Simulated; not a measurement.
The cost of calculations on CH8AlBOSi

CH8AlBOSi (SMILES CO[B]([AlH2])[SiH3]) has 13 atoms, and is taken here as neutral and with spin multiplicity 1. A run at the CCSD(T)/def2-TZVPP level (289 basis functions) finished in 2.8 min, on 4 threads of an Arm Neoverse V2.

Neighbour distances include: B–Si 2.04 Å, Al–B 2.16 Å, C–O 1.41 Å, B–O 1.35 Å. Single points, computed with an electronic-structure code. Each run used 4 threads of an Arm Neoverse V2.

Method     Basis                       Energy (hartree)  Correlation energy (hartree)  HOMO–LUMO gap (eV)  Dipole (D)  Wall time  Notes
PBE-D4     def2-TZVPP (289 functions)  −674.49400        –                             2.87                2.55        2.9 s      also forces
r²SCAN-D4  def2-TZVPP (289 functions)  −674.82480        –                             3.29                2.53        5.0 s      also forces
PBE0-D4    def2-TZVPP (289 functions)  −674.56104        –                             4.70                –           3.3 s
ωB97M-V    def2-TZVPP (289 functions)  −674.84783        –                             8.36                2.60        12 s       also forces
ωB97X-V    def2-TZVPP (289 functions)  −674.83503        –                             8.82                –           13 s
B2PLYP     def2-TZVPP (289 functions)  −674.60430        –                             –                   –           6.0 s      13 frozen orbitals
MP2        def2-QZVPP (551 functions)  −673.76786        −0.76637                      –                   –           23 s       13 frozen orbitals
CCSD(T)    def2-TZVPP (289 functions)  −673.78695        −0.80829                      –                   –           2.8 min    13 frozen orbitals

On like hardware and at like settings, r²SCAN-D4/def2-TZVPP took about 1.7 times as long as PBE-D4/def2-TZVPP, and ωB97M-V/def2-TZVPP about 4.1 times. No ratio to PBE-D4/def2-TZVPP is drawn for the other higher levels, since the runs differ in settings.

The CCSD(T)/def2-TZVPP run was launched with:
    dft run in.yaml --threads 4 --pin off --events-out ev --progress --plain --max-ram 10444MiB

Times are wall-clock times, each measured once on a shared host, where other jobs can slow it. The program was a development build of December 2026, and later builds may differ in speed. Unless noted, its times include a search for a lower state from other starts. The results hold for the settings shown, and need not be converged.
